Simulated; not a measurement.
# GaSeF at 2 levels of theory: results, times and hardware

The system is a crystal of composition GaSeF. A run at the r²SCAN level (3 atoms, 8×8×8 k mesh) needed 53 s, on 1 thread of an Arm Neoverse V1. Every run below took under a minute.

Starting cell: 3 atoms, space group Imm2, edges of 4.394 Å, angles of 114.4°, 95.6° and 119.3°, 20.80 Å³ per atom. Relaxation of cell and atoms, computed with an electronic-structure code. Settings: plane waves to 420 eV with PAW; a 4×4×4 k mesh; no spin polarisation. PBE took 55 s on 1 thread of an Arm Neoverse V1. Result: relaxed volume 24.44 Å³/atom, gap 1.90 eV.

Another cell: 3 atoms, space group Imm2, edges of 5.048 Å, angles of 135.8°, 87.5° and 109.1°, 27.03 Å³ per atom. Single point with forces and stress, run with an electronic-structure code. Settings: plane waves to 500 eV with PAW; an 8×8×8 k mesh; no spin polarisation. r²SCAN took 53 s on 1 thread of an Arm Neoverse V1. Result: gap 2.48 eV, pressure −2.2 GPa, largest force 0.567 eV/Å.

The forces show that the atoms are well away from equilibrium.

The r²SCAN run was launched with `dft run input.yaml --threads 1 --pin off --max-ram 2560MiB --backend cpu --events-out ev --progress --plain --runs-dir out`.

Each time is the wall time of a single run on a host shared with other jobs, which makes it rough. The program was a development build of December 2026, and later builds may differ in speed. Gaps are read on the k mesh, which can miss the band edges. The results hold for the settings shown, and need not be converged.
